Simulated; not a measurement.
# How long does CCSD(T) take for Au2Se?

Au2Se has 3 atoms, and is taken here as neutral and with spin multiplicity 1. A run at the CCSD(T)/def2-TZVPP level (160 basis functions) needed 18 s, on 4 threads of an Arm Neoverse V1, building on an earlier run. Every run below took under a minute.

Neighbour distances: Au–Au 3.19 Å, Au–Se 2.34 Å. Single points, run with an electronic-structure code. Settings: core potential; started from an earlier run. Each one ran with 4 threads of an Arm Neoverse V1.

| Method | Basis | Energy (hartree) | Correlation energy (hartree) | HOMO–LUMO gap (eV) | Dipole (D) | Wall time | Notes |
| --- | --- | --- | --- | --- | --- | --- | --- |
| LDA | def2-TZVP (128 functions) | −2669.28388 | – | 1.28 | – | 0.80 s | no search from other starts |
| PBE-D4 | def2-TZVP (128 functions) | −2672.81268 | – | 1.36 | – | 1.5 s | no search from other starts |
| r²SCAN-D4 | def2-TZVP (128 functions) | −2673.18543 | – | 1.70 | – | 3.5 s | no search from other starts |
| HF | def2-TZVP (128 functions) | −2669.47365 | – | 7.95 | – | 1.0 s | no search from other starts |
| BHLYP-D4 | def2-TZVP (128 functions) | −2672.79160 | – | 4.77 | – | 2.4 s | no search from other starts |
| HSE06-D4 | def2-TZVP (128 functions) | −2672.79079 | – | 2.41 | – | 2.2 s | no search from other starts |
| PBE0-D4 | def2-TZVP (128 functions) | −2672.78788 | – | 3.15 | 2.85 | 3.6 s | also forces |
| PBE-QIDH | def2-TZVP (128 functions) | −2672.08692 | – | – | – | 4.0 s | 9 frozen orbitals; no search from other starts |
| MP2 | def2-TZVP (128 functions) | −2670.59907 | −1.12541 | – | – | 1.5 s | 9 frozen orbitals; no search from other starts |
| RPA@PBE | def2-TZVP (128 functions) | −2670.87930 | −1.47515 | – | – | 3.3 s | 9 frozen orbitals; no search from other starts |
| CCSD(T) | def2-TZVPP (160 functions) | −2670.94372 | −1.46860 | – | – | 18 s | 9 frozen orbitals; no search from other starts |

No ratio to PBE-D4/def2-TZVP is drawn for the higher levels, because of different settings or a start from an earlier run.

The CCSD(T)/def2-TZVPP run was launched with `dft run in.yaml --threads 4 --pin off --events-out ev --progress --plain --max-ram 3916MiB`.

Each time is the wall time of a single run on a host shared with other jobs, which makes it rough. The times of the program are those of a development build of December 2026. Unless noted, its times include a search for a lower state from other starts. Results belong to these settings; their convergence is not shown here.
